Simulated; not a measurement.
What PBE and MP2 cost for Sn3H8O10

Sn3H8O10 has 21 atoms, and is taken here as neutral and with spin multiplicity 1. A run at the MP2/def2-SVP level (258 basis functions) needed 16 s, on 4 threads of an Arm Neoverse V1, building on an earlier run.

Neighbour distances: Sn–O 2.01 to 2.43 Å, O–O 1.45 to 1.46 Å, Sn–H 1.70 Å, O–H 0.97 to 1.05 Å. Single points, run with an electronic-structure code. Settings: no search from other starts. Each one ran with 4 threads of an Arm Neoverse V1.

Method     Basis                      Energy (hartree)  Correlation energy (hartree)  HOMO–LUMO gap (eV)  Dipole (D)  Wall time  Notes
PBE-D4     def2-TZVP (508 functions)  −1399.54665       –                             3.08                –           15 s       core potential; started from an earlier run
r²SCAN-D4  def2-TZVP (508 functions)  −1400.17785       –                             3.64                1.80        31 s       core potential; started from an earlier run; also forces
HF         STO-3G (139 functions)     −18632.97074      –                             11.75               –           6.5 s
PBE0-D4    def2-TZVP (508 functions)  −1399.50164       –                             5.35                –           61 s       core potential; started from an earlier run
MP2        def2-SVP (258 functions)   −1394.82883       −2.26426                      –                   –           16 s       22 frozen orbitals; core potential; started from an earlier run

No ratio to PBE-D4/def2-TZVP is drawn for r²SCAN-D4/def2-TZVP, PBE0-D4/def2-TZVP or MP2/def2-SVP, because of different settings or a start from an earlier run.

The MP2/def2-SVP run was launched with:
    dft run in.yaml --threads 4 --pin off --events-out ev --progress --plain --max-ram 6963MiB

Each time is the wall time of a single run on a shared host, where other jobs can slow it. The program was a development build of December 2026, and later builds may differ in speed. The results hold for the settings shown, and need not be converged.
